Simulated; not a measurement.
# How long does r²SCAN take for ThSi2?

The system is a crystal of composition ThSi2. A run at the r²SCAN level (3 atoms, 14×14×14 k mesh) needed 24 s, on 2 threads of an Arm Neoverse V1. Every run below took under a minute.

Cell: 3 atoms, space group I4/mmm, edges of 5.706 Å, angles of 144.8°, 144.8° and 50.6°, 20.46 Å³ per atom. Single points with forces, stress and populations, computed with an electronic-structure code. Settings: a 14×14×14 k mesh; no spin polarisation. Hardware for each run: 2 threads of an Arm Neoverse V1.

| Method | Basis | Gap (eV) | Pressure (GPa) | Largest force (eV/Å) | Wall time | Notes |
| --- | --- | --- | --- | --- | --- | --- |
| LDA | PAW, 420 eV | none | −4.6 | 0.008 | 8.5 s |  |
| PBEsol | PAW, 420 eV | none | −3.1 | 0.028 | 8.3 s |  |
| r²SCAN | PAW, 500 eV | none | 0.3 | 0.153 | 24 s | also fields on a grid |

No ratio to LDA is drawn for r²SCAN, since the runs differ in settings.

The r²SCAN run was launched with `dft run input.yaml --threads 2 --pin off --max-ram 3072MiB --backend cpu --events-out ev --progress --plain --runs-dir out`.

Times are wall-clock times, each measured once on a host shared with other jobs, which makes it rough. The program was a development build of December 2026, and later builds may differ in speed. The results hold for the settings shown, and need not be converged.
